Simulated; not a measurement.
# How long does r²SCAN take for SbOF3?

The system is a crystal of composition SbOF3. A run at the r²SCAN level (20 atoms, 4×5×3 k mesh) needed 73 s, on 1 thread of an Intel Xeon 6975P-C (Granite Rapids). Every run below took under five minutes.

Cell: 20 atoms, space group P2_1/c, edges of 7.502, 5.588 and 9.484 Å, angles of 90°, 112.7° and 90°, 18.34 Å³ per atom. Single points with forces, stress, populations and field gradients, computed with an electronic-structure code. Settings: a 4×5×3 k mesh; no spin polarisation. Hardware for each run: 1 thread of an Intel Xeon 6975P-C (Granite Rapids).

| Method | Basis | Gap (eV) | Pressure (GPa) | Largest force (eV/Å) | Wall time |
| --- | --- | --- | --- | --- | --- |
| PBE | PAW, 420 eV | 2.62 | 0.2 | 0.282 | 36 s |
| r²SCAN | PAW, 500 eV | 3.14 | −4.1 | 0.845 | 73 s |

No cost ratio is given, since the runs differ in settings.

The r²SCAN run was launched with `dft run input.yaml --threads 1 --pin off --max-ram 2560MiB --backend cpu --events-out ev --progress --plain --runs-dir out`.

Times are wall-clock times, each measured once on a host shared with other jobs, which makes it rough. The program was a development build of December 2026, and later builds may differ in speed. Gaps are read on the k mesh, which can miss the band edges. The results hold for the settings shown, and need not be converged.
